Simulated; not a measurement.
# How long does PBE0 take for Be9O9?

Be9O9 has 18 atoms, and is taken here as neutral and with spin multiplicity 3, which need not be its ground state. A run at the PBE0-D4/def2-TZVP level (450 basis functions) took 11 s, on one NVIDIA H100 GPU and 2 threads of an AMD EPYC 7R13 (Zen 3). Every run below took under a minute.

Neighbour distances: Be–O 1.55 to 1.64 Å, Be–Be 2.09 Å. Single points, computed with an electronic-structure code. Settings: def2-TZVP (450 functions); unrestricted; no search from other starts; density fitting. Hardware for each run: one NVIDIA H100 GPU and 2 threads of an AMD EPYC 7R13 (Zen 3).

| Method | Energy (hartree) | Wall time | Notes |
| --- | --- | --- | --- |
| PBE-D4 | −810.19232 | 5.5 s | started from an earlier run |
| PBE0-D4 | −810.18585 | 11 s |  |

No cost ratio is given, since the runs differ in settings.

The PBE0-D4 run was launched with `dft run in.yaml --threads 2 --pin off --events-out ev --progress --plain --max-ram 22528MiB --backend cuda --devices 0, --max-vram 18GiB`.

Each time is the wall time of a single run on a host shared with other jobs, which makes it rough. Other jobs may have used the GPU too. The program was a development build of December 2026, and later builds may differ in speed. Results belong to these settings; their convergence is not shown here.
